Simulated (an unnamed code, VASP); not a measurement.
The cost of calculations on Sn2Si

The system is a crystal of composition Sn2Si. A relaxation of cell and atoms at the r²SCAN level (3 atoms, 6×6×6 k mesh) finished in 22 s in the unnamed code, on 1 thread of an Arm Neoverse V2.

Starting cell: 3 atoms, space group Fm-3m, edges of 4.512 Å, angles of 60°, 21.64 Å³ per atom. Relaxation of cell and atoms, run with the unnamed code. Settings: plane waves to 500 eV with PAW; a 6×6×6 k mesh; no spin polarisation. r²SCAN took 22 s on 1 thread of an Arm Neoverse V2. Result: relaxed volume 25.92 Å³/atom, no gap.

Another cell: 3 atoms, space group Fm-3m, edges of 4.829 Å, angles of 60°, 26.55 Å³ per atom. Single point, run with VASP 6.6.1. Settings: plane waves to 520 eV with PAW (Si, Sn_d); a 10×10×10 k mesh; no spin polarisation; PBE. Result: no gap, pressure 0.0 GPa.

The r²SCAN run was launched with:
    dft run input.yaml --threads 1 --pin off --max-ram 2560MiB --backend cpu --events-out ev --progress --plain --runs-dir out

Each time is the wall time of a single run on a shared host, where other jobs can slow it. The unnamed code was a development build of December 2026, and later builds may differ in speed. Results belong to these settings; their convergence is not shown here.
